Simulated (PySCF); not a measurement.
# What PBE and CCSD(T) cost for HfH2SCl4

HfH2SCl4 has 8 atoms, and is taken here as neutral and with spin multiplicity 1. A run at the CCSD(T)/def2-SVP level (132 basis functions) finished in 3.3 min in PySCF, on 2 threads of an Intel Xeon 6975P-C (Granite Rapids). Every run below took under five minutes.

Neighbour distances: Hf–Cl 2.33 to 2.35 Å, Hf–S 2.90 Å, S–H 1.34 Å. Single points, run with PySCF 2.14.0. Settings: density fitting; core potential. Each one ran with 2 threads of an Intel Xeon 6975P-C (Granite Rapids).

| Method | Basis | Energy (hartree) | Correlation energy (hartree) | HOMO–LUMO gap (eV) | Dipole (D) | Wall time | Notes |
| --- | --- | --- | --- | --- | --- | --- | --- |
| PBE-D4 | def2-TZVPP (294 functions) | −2287.73359 | – | 4.75 | 3.73 | 27 s |  |
| SVWN5 | def2-TZVPP (294 functions) | −2281.22206 | – | 4.62 | 3.75 | 19 s |  |
| r²SCAN-D4 | def2-TZVPP (294 functions) | −2288.51496 | – | 5.24 | 3.89 | 44 s |  |
| B3LYP-D4 | def2-TZVPP (294 functions) | −2288.73999 | – | 6.40 | 3.85 | 23 s |  |
| PBE0-D4 | def2-TZVPP (294 functions) | −2287.88180 | – | 6.85 | 3.92 | 23 s |  |
| ωB97M-V | def2-TZVPP (294 functions) | −2288.43956 | – | 11.06 | 3.93 | 95 s |  |
| B2PLYP | def2-TZVPP (294 functions) | −2287.88167 | – | – | – | 27 s | 25 frozen orbitals |
| MP2 | def2-TZVPP (294 functions) | −2285.86420 | −1.26907 | – | – | 11 s | 25 frozen orbitals |
| CCSD(T) | def2-SVP (132 functions) | −2284.79229 | −0.97924 | – | – | 3.3 min | 25 frozen orbitals |

With matching settings and hardware, ωB97M-V/def2-TZVPP took about 3.6 times as long as PBE-D4/def2-TZVPP, B2PLYP/def2-TZVPP about as long and MP2/def2-TZVPP about 0.42 times. A ratio under one can come from fewer iterations or a quieter host. No ratio to PBE-D4/def2-TZVPP is drawn for CCSD(T)/def2-SVP, since the runs differ in settings.

The CCSD(T)/def2-SVP run was launched with `python input.py`.

Each time is the wall time of a single run on a host shared with other jobs, which makes it rough. The results hold for the settings shown, and need not be converged.
